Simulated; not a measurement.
# What r²SCAN and CCSD(T) cost for CH4AlCl

CH4AlCl (SMILES [CH2]1[AlH2-][Cl+]1) has 7 atoms, and is taken here as neutral and with spin multiplicity 1. A run at the CCSD(T)/def2-TZVP level (129 basis functions) finished in 11 s, on 2 threads of an Intel Xeon at 2.5 GHz (Skylake/Cascade Lake). Every run below took under a minute.

Neighbour distances include: Al–Cl 2.45 Å, C–Cl 1.85 Å, Al–C 1.96 Å, Al–H 1.58 Å. Single points, run with an electronic-structure code. Each run used 2 threads of an Intel Xeon at 2.5 GHz (Skylake/Cascade Lake).
- PBE0 (def2-TZVPD, 162 functions; also forces): 7.5 s; energy −742.84221 hartree, HOMO–LUMO gap 7.19 eV, dipole 1.59 D
- CCSD(T) (def2-TZVP, 129 functions; 11 frozen orbitals): 11 s; energy −742.13082 hartree, correlation energy −0.49837 hartree

No ratio is drawn from the two times, since the runs differ in settings.

Another geometry was used too. Neighbour distances include: Al–Cl 2.21 Å, C–Cl 1.85 Å, Al–C 2.01 Å, Al–H 1.54 Å. Single point, run with an electronic-structure code. Settings: def2-SVP (70 functions); no search from other starts. r²SCAN-D4 took 3.3 s on 2 threads of an Intel Xeon at 2.5 GHz (Skylake/Cascade Lake). Result: energy −742.77970 hartree.

The CCSD(T)/def2-TZVP run was launched with `dft run input.yaml --threads 2 --pin off --max-ram 4350MiB --events-out events.jsonl --progress --plain --runs-dir runs`.

Each time is the wall time of a single run on a shared host, where other jobs can slow it. The times of the program are those of a development build of December 2026. Unless noted, its times include a search for a lower state from other starts. Results belong to these settings; their convergence is not shown here.
